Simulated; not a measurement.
# How long does HSE06 take for BeAl143N144?

The system is a supercell of composition BeAl143N144 with a charge of −1 per cell. A run at the HSE06 level (288 atoms, 1×1×1 shifted k mesh) finished in 3.8 min, on one NVIDIA GB200 GPU and 8 threads of an Arm Neoverse V2. Every run below took under five minutes.

Cell: 288 atoms, edges of 12.455, 16.180 and 14.951 Å, angles of 90°, 10.46 Å³ per atom. Single point with forces, populations and analysis of states, computed with an electronic-structure code. Settings: plane waves to 420 eV with PAW; a 1×1×1 shifted k mesh; no spin polarisation; symmetry off. HSE06 took 3.8 min on one NVIDIA GB200 GPU and 8 threads of an Arm Neoverse V2. Result: gap 5.85 eV, largest force 0.197 eV/Å.

Starting cell: 288 atoms, edges of 12.455, 16.180 and 14.951 Å, angles of 90°, 10.46 Å³ per atom. Its atoms' positions may differ from those above. Relaxation of the atoms, computed with an electronic-structure code. Further output: populations. Settings: plane waves to 420 eV with PAW; a 1×1×1 shifted k mesh; no spin polarisation; symmetry off. PBEsol took 12 s on one NVIDIA GB200 GPU and 8 threads of an Arm Neoverse V2. Result: gap 4.42 eV.

The HSE06 run was launched with `dft run in.yaml --threads 8 --pin off --max-ram 118750MiB --runs-dir r --events-out ev --progress --plain --backend cuda --devices 0, --max-vram 170GiB`.

Times are wall-clock times, each measured once on a host shared with other jobs, which makes it rough. Other jobs may have used the GPU too. The program was a development build of December 2026, and later builds may differ in speed. Gaps lie between the cell's highest filled and lowest empty level on the k mesh. The results hold for the settings shown, and need not be converged.
